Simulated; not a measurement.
The cost of calculations on HfBr3F2

The system is a crystal of composition HfBr3F2. A run at the r²SCAN level (6 atoms, 8×8×8 k mesh) needed 64 s, on 1 thread of an Intel Xeon 6975P-C (Granite Rapids). Every run below took under five minutes.

Cell: 6 atoms, space group Imm2, edges of 6.774 Å, angles of 144.1°, 89.7° and 101.3°, 28.74 Å³ per atom. Single points with forces and stress, computed with an electronic-structure code. Settings: an 8×8×8 k mesh; no spin polarisation. Each run used 1 thread of an Intel Xeon 6975P-C (Granite Rapids).

Method  Basis        Gap (eV)  Pressure (GPa)  Largest force (eV/Å)  Wall time  Notes
PBE     PAW, 420 eV  none      0.0             0.002                 2.8 min    also bands on a path, DOS, Bader charges, populations and fields on a grid
r²SCAN  PAW, 500 eV  none      −1.5            0.449                 64 s

No ratio is drawn from the two times, since the runs differ in settings.

The r²SCAN run was launched with:
    dft run input.yaml --threads 1 --pin off --max-ram 2560MiB --backend cpu --events-out ev --progress --plain --runs-dir out

Times are wall-clock times, each measured once on a host shared with other jobs, which makes it rough. The times of the program are those of a development build of December 2026. The results hold for the settings shown, and need not be converged.
